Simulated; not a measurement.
# What PBE and r²SCAN cost for Li2MgSiTe4

The system is a crystal of composition Li2MgSiTe4. A run at the r²SCAN level (8 atoms, 6×6×6 k mesh) took 50 s, on 2 threads of an Arm Neoverse V2. Every run below took under a minute.

Cell: 8 atoms, space group I-42m, edges of 7.682 Å, angles of 132.3°, 132.3° and 69.7°, 30.38 Å³ per atom. Single points with forces, stress and bands on a path, computed with an electronic-structure code. Settings: a 6×6×6 k mesh; no spin polarisation. Each one ran with 2 threads of an Arm Neoverse V2.

| Method | Basis | Gap (eV) | Pressure (GPa) | Largest force (eV/Å) | Wall time |
| --- | --- | --- | --- | --- | --- |
| PBE | PAW, 420 eV | 1.48 | 0.6 | 0.148 | 22 s |
| r²SCAN | PAW, 500 eV | 1.82 | 0.0 | 0.002 | 50 s |

No cost ratio is given, since the runs differ in settings.

The r²SCAN run was launched with `dft run input.yaml --threads 2 --pin off --max-ram 3686MiB --backend cpu --events-out ev --progress --plain --runs-dir out`.

Each time is the wall time of a single run on a shared host, where other jobs can slow it. The program was a development build of December 2026, and later builds may differ in speed. Gaps are read on the k mesh, which can miss the band edges. The results hold for the settings shown, and need not be converged.
